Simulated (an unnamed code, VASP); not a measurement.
RbTaTe3: results and run times by method

The system is a crystal of composition RbTaTe3. A relaxation of cell and atoms at the r²SCAN+rVV10 level (10 atoms, 4×4×4 k mesh) finished in 2.0 min in the unnamed code, on 4 threads of an Arm Neoverse V2.

Starting cell: 10 atoms, space group R-3, edges of 8.615 Å, angles of 51.6°, 36.25 Å³ per atom. Relaxation of cell and atoms, run with the unnamed code. Settings: plane waves to 500 eV with PAW; a 4×4×4 k mesh; no spin polarisation. r²SCAN+rVV10 took 2.0 min on 4 threads of an Arm Neoverse V2. Result: relaxed volume 36.48 Å³/atom, gap 0.96 eV.

The cell is the same as at the start above. Single point with forces, stress and fields on a grid, run with VASP 6.6.1. Settings: plane waves to 500 eV with PAW (Rb_sv, Ta_pv, Te); a 4×4×4 k mesh; no spin polarisation; PBEsol. Result: gap 0.70 eV, pressure 0.1 GPa, largest force 0.016 eV/Å.

The r²SCAN+rVV10 run was launched with:
    dft run input.yaml --threads 4 --pin off --max-ram 4608MiB --backend cpu --events-out ev --progress --plain --runs-dir out

Each time is the wall time of a single run on a shared host, where other jobs can slow it. The unnamed code was a development build of December 2026, and later builds may differ in speed. Gaps are read on the k mesh, which can miss the band edges. Results belong to these settings; their convergence is not shown here.
